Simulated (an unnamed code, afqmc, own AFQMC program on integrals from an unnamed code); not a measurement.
# How long does full CI take for AlH2?

AlH2 has 3 atoms, and is taken here with a charge of +1 and with spin multiplicity 3, which need not be its ground state. A run at the full CI/cc-pVQZ level (119 basis functions) needed 78 s in the unnamed code, on one NVIDIA H100 GPU and 2 threads of an AMD EPYC 7R13 (Zen 3).

Neighbour distances: Al–H 1.72 Å. The geometry need not be a minimum. Single points, computed with the unnamed code.

| Method | Basis | Energy (hartree) | Correlation energy (hartree) | Wall time | Hardware | Notes |
| --- | --- | --- | --- | --- | --- | --- |
| PBE | cc-pVQZ (119 functions) | −243.06324 | – | 4.4 s | 1 × NVIDIA H100 + 2 threads, AMD EPYC 7R13 (Zen 3) | unrestricted |
| r²SCAN | cc-pVQZ (119 functions) | −243.17775 | – | 3.2 s | 1 × NVIDIA H100 + 2 threads, AMD EPYC 7R13 (Zen 3) | unrestricted |
| HF | cc-pVQZ (119 functions) | −242.69922 | – | 0.51 s | 1 thread, AMD EPYC 7R13 (Zen 3) | unrestricted |
| B3LYP | cc-pVQZ (119 functions) | −243.22856 | – | 2.2 s | 1 × NVIDIA H100 + 2 threads, AMD EPYC 7R13 (Zen 3) | unrestricted |
| PBE0 | cc-pVQZ (119 functions) | −243.08617 | – | 3.4 s | 1 × NVIDIA H100 + 2 threads, AMD EPYC 7R13 (Zen 3) | unrestricted |
| ωB97M-V | cc-pVQZ (119 functions) | −243.17338 | – | 4.1 s | 1 × NVIDIA H100 + 2 threads, AMD EPYC 7R13 (Zen 3) | unrestricted |
| B2PLYP | cc-pVQZ (119 functions) | −243.08376 | – | 2.0 s | 1 × NVIDIA H100 + 2 threads, AMD EPYC 7R13 (Zen 3) | 5 frozen orbitals; unrestricted |
| MP2 | 6-31G* (23 functions) | −242.69511 | −0.02625 | 0.24 s | 1 thread, Intel Xeon Platinum 8259CL (Cascade Lake) | 5 frozen orbitals; unrestricted; no search from other starts; also forces |
| RPA@PBE | cc-pVQZ (119 functions) | −242.83130 | −0.14635 | 4.3 s | 1 × NVIDIA H100 + 2 threads, AMD EPYC 7R13 (Zen 3) | 5 frozen orbitals; unrestricted |
| SC-NEVPT2(4,4) | cc-pVTZ (62 functions) | −242.73938 | – | 1.1 s | 1 thread, Intel Xeon Platinum 8259CL (Cascade Lake) | frozen core; restricted open-shell |
| CCSD(T) | cc-pVQZ (119 functions) | −242.76121 | −0.06197 | 4.2 s | 1 × NVIDIA H100 + 2 threads, AMD EPYC 7R13 (Zen 3) | 5 frozen orbitals; unrestricted |
| CCSDT | cc-pVTZ (62 functions) | −242.75675 | −0.06002 | 8.5 s | 1 thread, Intel Xeon Platinum 8259CL (Cascade Lake) | 5 frozen orbitals; unrestricted |
| CCSDT(Q) | cc-pVQZ (119 functions) | −242.76171 | −0.06247 | 6.5 s | 1 × NVIDIA H100 + 2 threads, AMD EPYC 7R13 (Zen 3) | 5 frozen orbitals; unrestricted |
| full CI | cc-pVQZ (119 functions) | −242.76166 | – | 78 s | 1 × NVIDIA H100 + 2 threads, AMD EPYC 7R13 (Zen 3) | 5 frozen orbitals; restricted open-shell |

No ratio to PBE/cc-pVQZ is drawn for the higher levels, because of different hardware or settings or searches for a lower state. CCSDT(Q)/cc-pVQZ lies 0.50 millihartree below CCSD(T)/cc-pVQZ.

The geometry is the same as above. Single points, run with afqmc (an in-house AFQMC program). Settings: cc-pVDZ (28 functions); unrestricted; 4 correlated electrons; integrals made beforehand.

| Method | Energy (hartree) | Hardware | Notes |
| --- | --- | --- | --- |
| AFQMC/HF | −242.73676 | 1 thread, Intel Xeon 6975P-C (Granite Rapids) | phaseless, with the HF trial state; statistical error 0.43 millihartree |
| AFQMC/HF | −242.73805 | 1 × NVIDIA H100 + 2 threads, AMD EPYC 7R13 (Zen 3) | phaseless, with the HF trial state; statistical error 0.27 millihartree |

The full CI/cc-pVQZ run was launched with `dft run in.yaml --threads 2 --pin off --events-out ev --progress --plain --max-ram 24576MiB --backend cuda --devices 0, --max-vram 18GiB`.

Each time is the wall time of a single run on a host shared with other jobs, which makes it rough. Other jobs may have used the GPU too. The unnamed code was a development build of December 2026, and later builds may differ in speed. Unless noted, its times include a search for a lower state from other starts. The results hold for the settings shown, and need not be converged.
